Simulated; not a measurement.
# Timings for C2H2BZn: r²SCAN, CCSD(T) and more

C2H2BZn has 6 atoms, and is taken here with a charge of −1 and with spin multiplicity 3, which need not be its ground state. A run at the CCSD(T)/def2-SVPD level (110 basis functions) needed 60 s, on 2 threads of an Intel Xeon at 2.7 GHz. Every run below took under five minutes.

Neighbour distances: Zn–C 1.89 Å, C–C 1.26 Å, B–C 1.48 Å, B–H 1.22 Å. Single points, run with an electronic-structure code. Settings: unrestricted. Hardware for each run: 2 threads of an Intel Xeon at 2.7 GHz.
- MP2 (def2-TZVPPD, 212 functions; 8 frozen orbitals): 1.8 min; energy −1880.55884 hartree, correlation energy −1.22853 hartree
- CCSD(T) (def2-SVPD, 110 functions; 8 frozen orbitals): 60 s; energy −1879.72682 hartree, correlation energy −0.74838 hartree

No cost ratio is given, since the runs differ in settings.

Another geometry was used too. Neighbour distances: Zn–C 2.19 Å, C–C 1.26 Å, B–C 1.48 Å, B–H 1.22 Å. Single point, computed with an electronic-structure code. Settings: def2-TZVPD (180 functions); unrestricted. PBE0 took 15 s on 2 threads of an Intel Xeon at 2.7 GHz. Result: energy −1881.20044 hartree.

Another geometry was used too. Neighbour distances: Zn–C 2.01 Å, C–C 1.25 Å, B–C 1.47 Å, B–H 1.22 Å. Single point, computed with an electronic-structure code. Settings: def2-SVPD (110 functions); unrestricted; no search from other starts. r²SCAN-D4 took 3.3 s on 2 threads of an Intel Xeon at 2.7 GHz. Result: energy −1881.17214 hartree.

The CCSD(T)/def2-SVPD run was launched with `dft run input.yaml --threads 2 --pin off --max-ram 4350MiB --events-out events.jsonl --progress --plain --runs-dir runs`.

Each time is the wall time of a single run on a host shared with other jobs, which makes it rough. The times of the program are those of a development build of December 2026. Unless noted, its times include a search for a lower state from other starts. The results hold for the settings shown, and need not be converged.
